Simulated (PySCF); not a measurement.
# C7H7NO at 2 levels of theory: results, times and hardware

C7H7NO (SMILES C=Cc1conc1C=C) has 16 atoms, and is taken here as neutral and with spin multiplicity 1. An NMR calculation at the PBE0/pcSseg-1 level (188 basis functions) needed 49 s in PySCF, on 1 thread of an AMD EPYC 7571. Every run below took under five minutes.

Neighbour distances include: N–O 1.35 Å, C–O 1.33 Å, C–N 1.31 Å, C–C 1.33 to 1.45 Å. NMR calculation, run with PySCF 2.14.0 (with in-house routines). Settings: pcSseg-1 (188 functions); density fitting. PBE0 took 49 s on 1 thread of an AMD EPYC 7571. Result: mean C shielding 48.2 ppm, mean H shielding 25.01 ppm, HOMO–LUMO gap 5.92 eV.

Another geometry was used too. Neighbour distances include: N–O 1.35 Å, C–O 1.33 Å, C–N 1.32 Å, C–C 1.33 to 1.45 Å. NMR calculation, run with PySCF 2.14.0 (with in-house routines). Settings: pcSseg-1 (188 functions); density fitting; continuum solvent, dichloromethane. KT2 took 60 s on 1 thread of an AMD EPYC 7571. Result: mean C shielding 56.3 ppm, mean H shielding 24.83 ppm, HOMO–LUMO gap 3.80 eV.

Each time is the wall time of a single run on a host shared with other jobs, which makes it rough. The results hold for the settings shown, and need not be converged.
